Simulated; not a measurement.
# HfBiO6: results and run times by method

The system is a crystal of composition HfBiO6. A run at the r²SCAN level (8 atoms, 8×10×4 k mesh) finished in 71 s, on 1 thread of an Intel Xeon 6975P-C (Granite Rapids).

Cell: 8 atoms, space group Pm, edges of 4.221, 3.340 and 8.613 Å, angles of 90°, 95.2° and 90°, 15.11 Å³ per atom. Single points with forces and stress, run with an electronic-structure code. Settings: an 8×10×4 k mesh; no spin polarisation. Each run used 1 thread of an Intel Xeon 6975P-C (Granite Rapids).

| Method | Basis | Gap (eV) | Pressure (GPa) | Largest force (eV/Å) | Wall time | Notes |
| --- | --- | --- | --- | --- | --- | --- |
| PBE | PAW, 420 eV | none | 0.0 | 0.007 | 3.0 min | also bands on a path, DOS, Bader charges, populations and fields on a grid |
| r²SCAN | PAW, 500 eV | none | −3.8 | 0.489 | 71 s |  |

No cost ratio is given, since the runs differ in settings.

The r²SCAN run was launched with `dft run input.yaml --threads 1 --pin off --max-ram 2560MiB --backend cpu --events-out ev --progress --plain --runs-dir out`.

Times are wall-clock times, each measured once on a shared host, where other jobs can slow it. The program was a development build of December 2026, and later builds may differ in speed. The results hold for the settings shown, and need not be converged.
